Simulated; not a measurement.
# The cost of calculations on C2H3FZn

C2H3FZn (SMILES FC=[CH][ZnH]) has 7 atoms, and is taken here as neutral and with spin multiplicity 1. A run at the CCSD(T)/def2-TZVP level (159 basis functions) took 3.0 min, on 2 threads of an AMD EPYC (Zen 3).

Neighbour distances include: Zn–C 1.94 Å, C–F 1.35 Å, C–C 1.33 Å, Zn–H 1.54 Å. Single points, computed with an electronic-structure code. Hardware for each run: 2 threads of an AMD EPYC (Zen 3).

| Method | Basis | Energy (hartree) | Correlation energy (hartree) | HOMO–LUMO gap (eV) | Dipole (D) | Wall time | Notes |
| --- | --- | --- | --- | --- | --- | --- | --- |
| PBE0 | def2-TZVPD (192 functions) | −1956.84099 | – | 6.65 | 1.53 | 13 s | also forces |
| CCSD(T) | def2-TZVP (159 functions) | −1955.95771 | −1.21402 | – | – | 3.0 min | 8 frozen orbitals |

No cost ratio is given, since the runs differ in settings.

Another geometry was used too. Neighbour distances include: Zn–C 1.98 Å, C–F 1.39 Å, C–C 1.31 Å, Zn–H 1.50 Å. Single point, computed with an electronic-structure code. Settings: def2-SVP (88 functions); no search from other starts. r²SCAN-D4 took 3.9 s on 2 threads of an AMD EPYC (Zen 3). Result: energy −1956.70062 hartree.

The CCSD(T)/def2-TZVP run was launched with `dft run input.yaml --threads 2 --pin off --max-ram 4350MiB --events-out events.jsonl --progress --plain --runs-dir runs`.

Times are wall-clock times, each measured once on a host shared with other jobs, which makes it rough. The times of the program are those of a development build of December 2026. Unless noted, its times include a search for a lower state from other starts. Results belong to these settings; their convergence is not shown here.
